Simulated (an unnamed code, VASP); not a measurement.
# Timings for Cd32O31F: PBEsol and HSE06

The system is a supercell of composition Cd32O31F with a charge of −1 per cell. A run at the HSE06 level (64 atoms, 1×1×1 shifted k mesh) took 29 s in the unnamed code, on one NVIDIA GB300 GPU and 8 threads of an Arm Neoverse V2.

Cell: 64 atoms, edges of 9.381 Å, angles of 90°, 12.90 Å³ per atom. Single point with forces, populations and analysis of states, computed with the unnamed code. Settings: plane waves to 420 eV with PAW; a 1×1×1 shifted k mesh; no spin polarisation; symmetry off. HSE06 took 29 s on one NVIDIA GB300 GPU and 8 threads of an Arm Neoverse V2. Result: gap 2.18 eV, largest force 0.060 eV/Å.

At one k point in this cell, the results of HSE06 may be off.

The cell is the same as above. Single point with forces, stress and fields on a grid, run with VASP 6.6.1. Settings: plane waves to 520 eV with PAW (Cd, F, O); a 1×1×1 shifted k mesh; no spin polarisation; symmetry off. Result: largest force 0.033 eV/Å.

The HSE06 run was launched with `dft run in.yaml --threads 8 --pin off --max-ram 118750MiB --runs-dir r --events-out ev --progress --plain --backend cuda --devices 0,`.

Times are wall-clock times, each measured once on a host shared with other jobs, which makes it rough. Other jobs may have used the GPU too. The unnamed code was a development build of December 2026, and later builds may differ in speed. Gaps lie between the cell's highest filled and lowest empty level on the k mesh. Results belong to these settings; their convergence is not shown here.
